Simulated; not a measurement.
# Timings for C2H9NSi: PBE, PBE0 and more

C2H9NSi has 13 atoms, and is taken here as neutral and with spin multiplicity 3, which need not be its ground state. A run at the PBE0-D4/def2-TZVP level (184 basis functions) took 3.4 s, on 4 threads of an Arm Neoverse V2. Every run below took under ten seconds.

Neighbour distances include: Si–N 1.75 Å, C–N 1.46 Å, C–C 1.53 Å, Si–H 1.50 to 1.52 Å. Single points, computed with an electronic-structure code. Settings: def2-TZVP (184 functions); unrestricted; no search from other starts. Each run used 4 threads of an Arm Neoverse V2.
- PBE-D4 (started from an earlier run): 2.7 s; energy −425.41944 hartree
- r²SCAN-D4 (started from an earlier run): 5.5 s; energy −425.63722 hartree
- PBE0-D4: 3.4 s; energy −425.45906 hartree

No ratio to PBE-D4 is drawn for r²SCAN-D4 or PBE0-D4, because of different settings or a start from an earlier run.

The PBE0-D4 run was launched with `dft run in.yaml --threads 4 --pin off --events-out ev --progress --plain --max-ram 3916MiB`.

Each time is the wall time of a single run on a shared host, where other jobs can slow it. The program was a development build of December 2026, and later builds may differ in speed. Results belong to these settings; their convergence is not shown here.
